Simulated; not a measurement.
# C8H8O3Ru: results and run times by method

C8H8O3Ru has 20 atoms, and is taken here with a charge of −1 and with spin multiplicity 2. A run at the PBE0-D4/def2-TZVP level (429 basis functions) finished in 69 s, on 4 threads of an Arm Neoverse V2. Every run below took under five minutes.

Neighbour distances include: Ru–O 2.02 Å, Ru–C 1.85 to 2.31 Å, C–O 1.16 Å, C–C 1.42 to 1.50 Å. Single points, computed with an electronic-structure code. Settings: def2-TZVP (429 functions); unrestricted; no search from other starts; core potential. Hardware for each run: 4 threads of an Arm Neoverse V2.
- PBE-D4 (started from an earlier run): 35 s; energy −629.99263 hartree
- r²SCAN-D4 (started from an earlier run): 55 s; energy −630.32426 hartree
- PBE0-D4: 69 s; energy −629.93657 hartree

No ratio to PBE-D4 is drawn for r²SCAN-D4 or PBE0-D4, because of different settings or a start from an earlier run. The highest filled level lies above zero in at least one run, where the extra charge is then held only by the finite basis.

The PBE0-D4 run was launched with `dft run in.yaml --threads 4 --pin off --events-out ev --progress --plain --max-ram 6963MiB`.

Times are wall-clock times, each measured once on a shared host, where other jobs can slow it. The times of the program are those of a development build of December 2026. The results hold for the settings shown, and need not be converged.
